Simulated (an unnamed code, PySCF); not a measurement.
What r²SCAN and CCSD(T) cost for C5H6BFO

C5H6BFO (SMILES Cc1ccoc1BF) has 14 atoms, and is taken here as neutral and with spin multiplicity 1. A run at the CCSD(T)/def2-SVP level (142 basis functions) needed 30 s in the unnamed code, on 4 threads of an Arm Neoverse V1.

Neighbour distances include: C–O 1.34 to 1.38 Å, B–F 1.34 Å, C–C 1.38 to 1.49 Å, B–C 1.52 Å. Single points, computed with the unnamed code. Hardware for each run: 4 threads of an Arm Neoverse V1.

Method   Basis                       Energy (hartree)  Correlation energy (hartree)  Wall time  Notes
MP2      def2-TZVPP (332 functions)  −393.38950        −1.37712                      9.0 s      8 frozen orbitals
CCSD(T)  def2-SVP (142 functions)    −392.75346        −1.19348                      30 s       8 frozen orbitals

No cost ratio is given, since the runs differ in settings.

Another geometry was used too. Neighbour distances include: C–O 1.33 to 1.37 Å, B–F 1.32 Å, C–C 1.37 to 1.49 Å, B–C 1.53 Å. NMR calculation with field gradients, run with PySCF 2.14.0 (with in-house routines). Settings: pcSseg-1 (166 functions); density fitting; PBE0. Result: mean C shielding 66.0 ppm, mean H shielding 27.14 ppm, HOMO–LUMO gap 5.64 eV.

Another geometry was used too. Neighbour distances include: C–O 1.33 to 1.37 Å, B–F 1.33 Å, C–C 1.37 to 1.49 Å, B–C 1.53 Å. Single point, computed with the unnamed code. Settings: def2-SVP (142 functions); no search from other starts. r²SCAN-D4 took 1.8 s on 4 threads of an Arm Neoverse V1. Result: energy −393.59793 hartree.

The CCSD(T)/def2-SVP run was launched with:
    dft run input.yaml --threads 4 --pin off --max-ram 7830MiB --events-out events.jsonl --progress --plain --runs-dir runs

Each time is the wall time of a single run on a shared host, where other jobs can slow it. The unnamed code was a development build of December 2026, and later builds may differ in speed. Unless noted, its times include a search for a lower state from other starts. The results hold for the settings shown, and need not be converged.
